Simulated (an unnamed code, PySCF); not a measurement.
# How long does CCSD(T) take for CH5N?

CH5N has 7 atoms, and is taken here as neutral and with spin multiplicity 3, which need not be its ground state. A run at the CCSD(T)/ma-def2-TZVP level (100 basis functions) needed 2.6 min in PySCF, on 1 thread of an Arm Neoverse V1.

Neighbour distances: C–N 1.40 Å, N–H 1.03 Å, C–H 1.10 to 1.12 Å. Single points, run with PySCF 2.14.0 (with in-house routines). Settings: ma-def2-TZVP (100 functions); unrestricted. Each run used 1 thread of an Arm Neoverse V1.
- HF (density fitting): 0.77 s; energy −95.09820 hartree, dipole 3.86 D
- ωB97X-D3(BJ) (density fitting): 3.5 s; energy −95.74760 hartree, dipole 3.56 D
- MP2 (2 frozen orbitals): 3.1 s; energy −95.44953 hartree, correlation energy −0.35132 hartree
- CCSD(T) (2 frozen orbitals): 2.6 min; energy −95.49707 hartree, correlation energy −0.39885 hartree

At the same numerical settings on the same kind of machine, CCSD(T) took about 50 times as long as MP2. MP2 gives 88 % of the correlation energy of CCSD(T).

Another geometry was used too. Neighbour distances: C–N 1.45 Å, N–H 1.01 Å, C–H 1.09 to 1.10 Å. Single point, run with the unnamed code. Settings: def2-SVP (53 functions); unrestricted; no search from other starts. r²SCAN-D4 result: energy −95.48955 hartree.

The r²SCAN-D4/def2-SVP run was launched with `dft run input.yaml --threads 1 --pin off --max-ram 2610MiB --events-out events.jsonl --progress --plain --runs-dir runs`.

Each time is the wall time of a single run on a host shared with other jobs, which makes it rough. The unnamed code was a development build of December 2026. The results hold for the settings shown, and need not be converged.
